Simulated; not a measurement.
# How long does r²SCAN take for CH2Si2?

CH2Si2 (SMILES [SiH]C#[SiH]) has 5 atoms, and is taken here as neutral and with spin multiplicity 3, which need not be its ground state. A run at the r²SCAN-D4/def2-SVP level (60 basis functions) needed 2.5 s, on 1 thread of an Arm Neoverse V2.

Neighbour distances: Si–C 1.75 to 1.76 Å, Si–H 1.47 Å. Single points, run with an electronic-structure code. Settings: unrestricted. Each run used 1 thread of an Arm Neoverse V2.

| Method | Basis | Energy (hartree) | Wall time | Notes |
| --- | --- | --- | --- | --- |
| r²SCAN-D4 | def2-SVP (60 functions) | −617.81660 | 2.5 s | no search from other starts |
| HF | STO-3G (25 functions) | −609.54807 | 0.20 s |  |

No cost ratio is given, since the runs differ in settings. ⟨S²⟩ of the unrestricted determinant reaches 3.23, against 2.00 for a pure spin state.

The r²SCAN-D4/def2-SVP run was launched with `dft run input.yaml --threads 1 --pin off --max-ram 2610MiB --events-out events.jsonl --progress --plain --runs-dir runs`.

Times are wall-clock times, each measured once on a host shared with other jobs, which makes it rough. The times of the program are those of a development build of December 2026. Unless noted, its times include a search for a lower state from other starts. The results hold for the settings shown, and need not be converged.
